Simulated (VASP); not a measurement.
# MnHg at 2 levels of theory: results, times and hardware

The system is a crystal of composition MnHg. A run at the r²SCAN level (4 atoms, 12×12×4 k mesh) took 17 min in VASP, with 1 MPI rank on an AMD EPYC (Zen 5).

Cell: 4 atoms, space group P6_3/mmc, edges of 3.116, 3.116 and 8.984 Å, angles of 90°, 90° and 120°, 18.88 Å³ per atom. Single points with forces, stress and populations, computed with VASP 6.6.1. Settings: a 12×12×4 k mesh; spin-polarised.
- PBE (plane waves to 500 eV with PAW (Hg, Mn_pv)): 2.9 min with 1 MPI rank on an Intel Xeon; no gap, pressure 0.4 GPa, net moment 7.68 μB
- r²SCAN (plane waves to 550 eV with PAW (Hg, Mn_pv); also fields on a grid): 17 min with 1 MPI rank on an AMD EPYC (Zen 5); no gap, pressure 1.4 GPa, net moment 8.27 μB

No cost ratio is given, since the runs differ in hardware and settings. The time of r²SCAN includes a first step with PBE, which took 3.5 min.

Each step of the r²SCAN run was launched with `mpirun -np 1 vasp_std > vasp.out`.

Times are wall-clock times, each measured once on a host shared with other jobs, which makes it rough. The results hold for the settings shown, and need not be converged.
